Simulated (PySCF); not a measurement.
# LiGeCl4: results and run times by method

LiGeCl4 has 6 atoms, and is taken here with a charge of +1 and with spin multiplicity 1. A run at the PBE0-D3(BJ)/def2-TZVP level (210 basis functions) took 18 s in PySCF, on 1 thread of an Arm Neoverse N1. Every run below took under a minute.

Neighbour distances: Ge–Cl 2.09 to 2.19 Å, Li–Cl 2.41 Å. Single points, run with PySCF 2.14.0 (with in-house routines). Settings: def2-TZVP (210 functions); density fitting. Each one ran with 1 thread of an Arm Neoverse N1.

| Method | Energy (hartree) | HOMO–LUMO gap (eV) | Wall time |
| --- | --- | --- | --- |
| BP86-D3(BJ) | −3925.80772 | 4.54 | 28 s |
| B97-2 | −3926.04082 | 6.63 | 19 s |
| LC-ωPBE | −3924.55856 | 12.07 | 34 s |
| PBE0-D3(BJ) | −3924.48483 | 6.98 | 18 s |

With matching settings and hardware, PBE0-D3(BJ) took about 0.64 times as long as BP86-D3(BJ). A ratio under one can come from fewer iterations or a quieter host.

Times are wall-clock times, each measured once on a shared host, where other jobs can slow it. Results belong to these settings; their convergence is not shown here.
